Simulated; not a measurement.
# AlSnH3OBr: results and run times by method

AlSnH3OBr (SMILES [AlH2][O][Sn][Br].[H]) has 7 atoms, and is taken here as neutral and with spin multiplicity 2. A run at the r²SCAN-D4/def2-SVP level (105 basis functions) finished in 4.2 s, on 2 threads of an Arm Neoverse V2. Every run below took under ten seconds.

Neighbour distances: Sn–Br 2.61 Å, Sn–O 2.10 Å, Al–O 1.65 Å, Al–H 1.54 Å. No bond of normal length joins AlSnH2OBr and H, which come within 2.30 Å. Single points, run with an electronic-structure code. Settings: unrestricted. Each one ran with 2 threads of an Arm Neoverse V2.

| Method | Basis | Energy (hartree) | Wall time | Notes |
| --- | --- | --- | --- | --- |
| r²SCAN-D4 | def2-SVP (105 functions) | −3107.49679 | 4.2 s | no search from other starts; core potential |
| HF | STO-3G (62 functions) | −8822.51329 | 3.6 s |  |

No ratio is drawn from the two times, since the runs differ in settings. ⟨S²⟩ of the unrestricted determinant reaches 0.92, against 0.75 for a pure spin state.

The r²SCAN-D4/def2-SVP run was launched with `dft run input.yaml --threads 2 --pin off --max-ram 4350MiB --events-out events.jsonl --progress --plain --runs-dir runs`.

Times are wall-clock times, each measured once on a shared host, where other jobs can slow it. The times of the program are those of a development build of December 2026. Unless noted, its times include a search for a lower state from other starts. Results belong to these settings; their convergence is not shown here.
